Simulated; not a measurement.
WF4: results and run times by method

The system is a periodic cell of composition WF4. A run at the r²SCAN level (5 atoms, 8×8×10 k mesh) finished in 79 s, on 1 thread of an Arm Neoverse N1. Every run below took under five minutes.

Starting cell: 5 atoms, edges of 4.805, 4.805 and 3.080 Å, angles of 90.4°, 90.4° and 106.2°, 13.66 Å³ per atom. Relaxation of cell and atoms, computed with an electronic-structure code. Settings: plane waves to 420 eV with PAW; a 3×3×4 k mesh; no spin polarisation. PBE took 37 s on 1 thread of an Arm Neoverse N1. Result: relaxed volume 16.96 Å³/atom, gap 0.25 eV.

Another cell: 5 atoms, space group Cmmm, edges of 5.520, 5.520 and 3.429 Å, angles of 90°, 90° and 107.4°, 19.94 Å³ per atom. Single point with forces and stress, run with an electronic-structure code. Settings: plane waves to 500 eV with PAW; an 8×8×10 k mesh; no spin polarisation. r²SCAN took 79 s on 1 thread of an Arm Neoverse N1. Result: gap 0.65 eV, pressure −2.5 GPa, largest force 0.467 eV/Å.

The r²SCAN run was launched with:
    dft run input.yaml --threads 1 --pin off --max-ram 2560MiB --backend cpu --events-out ev --progress --plain --runs-dir out

Each time is the wall time of a single run on a host shared with other jobs, which makes it rough. The program was a development build of December 2026, and later builds may differ in speed. Gaps are read on the k mesh, which can miss the band edges. Results belong to these settings; their convergence is not shown here.
